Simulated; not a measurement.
# How long does r²SCAN take for Cd3Zn2S5?

The system is a crystal of composition Cd3Zn2S5. A run at the r²SCAN level (10 atoms, 10×10×10 k mesh) needed 4.4 min, on 4 threads of an Intel Xeon Platinum 8488C (Sapphire Rapids).

Cell: 10 atoms, space group I-4m2, edges of 14.738 Å, angles of 164.3°, 164.3° and 22.3°, 23.54 Å³ per atom. Single points with forces and stress, run with an electronic-structure code. Settings: no spin polarisation.
- PBE (plane waves to 420 eV with PAW; 6×6×6 mesh): 6.3 s on 4 threads of an Intel Xeon Platinum 8488C (Sapphire Rapids); gap 1.28 eV, pressure 0.0 GPa, largest force 0.002 eV/Å
- PBEsol (plane waves to 420 eV with PAW; 10×10×10 mesh; also bands on a path, DOS, Bader charges, populations and fields on a grid): 6.7 min on 4 threads of an Intel Xeon at 2.5 GHz (Skylake/Cascade Lake); gap 1.15 eV, pressure −3.1 GPa, largest force 0.017 eV/Å
- r²SCAN (plane waves to 500 eV with PAW; 10×10×10 mesh; also bands on a path, DOS, Bader charges, populations and fields on a grid): 4.4 min on 4 threads of an Intel Xeon Platinum 8488C (Sapphire Rapids); gap 1.75 eV, pressure −1.7 GPa, largest force 0.034 eV/Å

No ratio to PBE is drawn for r²SCAN, since the runs differ in settings.

The r²SCAN run was launched with `dft run input.yaml --threads 4 --pin off --max-ram 8192MiB --backend cpu --events-out ev --progress --plain --runs-dir out`.

Times are wall-clock times, each measured once on a host shared with other jobs, which makes it rough. The program was a development build of December 2026, and later builds may differ in speed. Gaps are read on the k mesh, which can miss the band edges. The results hold for the settings shown, and need not be converged.
